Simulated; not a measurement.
# How long does PBE0 take for MoO4?

MoO4 has 5 atoms, and is taken here with a charge of −1 and with spin multiplicity 2. A run at the PBE0-D4/def2-SVPD level (126 basis functions) needed 4.3 s, on 4 threads of an Intel Xeon 6975P-C (Granite Rapids).

Neighbour distances: Mo–O 1.72 to 1.92 Å. Single points, computed with an electronic-structure code. Settings: unrestricted; core potential. Hardware for each run: 4 threads of an Intel Xeon 6975P-C (Granite Rapids).

| Method | Basis | Energy (hartree) | Wall time | Notes |
| --- | --- | --- | --- | --- |
| LDA | def2-TZVPPD | −367.22804 | 5.6 s |  |
| PBE-D4 | def2-TZVPPD | −369.19759 | 9.9 s |  |
| r²SCAN-D4 | def2-TZVPPD | −369.34992 | 16 s |  |
| B3LYP-D4 | def2-TZVPPD | −369.46194 | 9.7 s |  |
| PBE0-D4 | def2-SVPD (126 functions) | −368.72175 | 4.3 s |  |
| ωB97M-V | def2-TZVPPD | −369.24303 | 25 s |  |
| B2PLYP | def2-TZVPPD | −369.17882 | 12 s | 4 frozen orbitals |

No ratio to PBE-D4/def2-TZVPPD is drawn for the higher levels, because of different settings or searches for a lower state.

The PBE0-D4/def2-SVPD run was launched with `dft run input.yaml --threads 4 --pin off --max-ram 10240MiB --backend cpu --events-out ev --progress --plain --runs-dir out`.

Each time is the wall time of a single run on a host shared with other jobs, which makes it rough. The program was a development build of December 2026, and later builds may differ in speed. Unless noted, its times include a search for a lower state from other starts. Results belong to these settings; their convergence is not shown here.
